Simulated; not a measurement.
# The cost of calculations on C2H5OZn

C2H5OZn (SMILES OC[CH2][Zn]) has 9 atoms, and is taken here as neutral and with spin multiplicity 2. A run at the CCSD(T)/def2-SVP level (98 basis functions) finished in 60 s, on 2 threads of an Arm Neoverse V1. Every run below took under five minutes.

Neighbour distances include: Zn–C 2.12 Å, C–O 1.44 Å, C–C 1.52 Å, O–H 0.98 Å. Single points, run with an electronic-structure code. Settings: unrestricted. Each one ran with 2 threads of an Arm Neoverse V1.
- MP2 (def2-TZVPP, 227 functions; 8 frozen orbitals): 14 s; energy −1932.73156 hartree, correlation energy −1.40895 hartree
- CCSD(T) (def2-SVP, 98 functions; 8 frozen orbitals): 60 s; energy −1931.75716 hartree, correlation energy −0.86060 hartree

No cost ratio is given, since the runs differ in settings.

Another geometry was used too. Neighbour distances include: Zn–C 2.26 Å, C–O 1.43 Å, C–C 1.51 Å, O–H 0.96 Å. Single point, run with an electronic-structure code. Settings: def2-SVP (98 functions); unrestricted; no search from other starts. r²SCAN-D4 took 4.8 s on 2 threads of an Arm Neoverse V1. Result: energy −1933.29939 hartree.

The CCSD(T)/def2-SVP run was launched with `dft run input.yaml --threads 2 --pin off --max-ram 4350MiB --events-out events.jsonl --progress --plain --runs-dir runs`.

Times are wall-clock times, each measured once on a host shared with other jobs, which makes it rough. The times of the program are those of a development build of December 2026. Unless noted, its times include a search for a lower state from other starts. Results belong to these settings; their convergence is not shown here.
